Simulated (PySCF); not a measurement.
# The cost of calculations on C8H23ClF2OSi5

C8H23ClF2OSi5 (SMILES F[Si]1(F)CC[SiH](Cl)CC[SiH2]CC[SiH](O[SiH3])CC1) has 40 atoms, and is taken here as neutral and with spin multiplicity 1. An NMR calculation at the mPW1PW91/6-31G* level (308 basis functions) needed 4.2 min in PySCF, on 1 thread of an Arm Neoverse V1.

Neighbour distances include: Si–Cl 2.03 Å, Si–F 1.61 Å, Si–O 1.62 to 1.63 Å, Si–C 1.89 to 1.91 Å. NMR calculations, computed with PySCF 2.14.0 (with in-house routines). Settings: 6-31G* (308 functions); density fitting. Each one ran with 1 thread of an Arm Neoverse V1.
- PW91: 4.2 min; mean C shielding 182.1 ppm, mean H shielding 30.05 ppm, HOMO–LUMO gap 5.68 eV
- mPW1PW91 (also fields on a grid): 4.2 min; mean C shielding 187.9 ppm, mean H shielding 30.27 ppm, HOMO–LUMO gap 7.87 eV

No ratio is drawn from the two times, since the runs differ in settings.

Times are wall-clock times, each measured once on a shared host, where other jobs can slow it. Results belong to these settings; their convergence is not shown here.
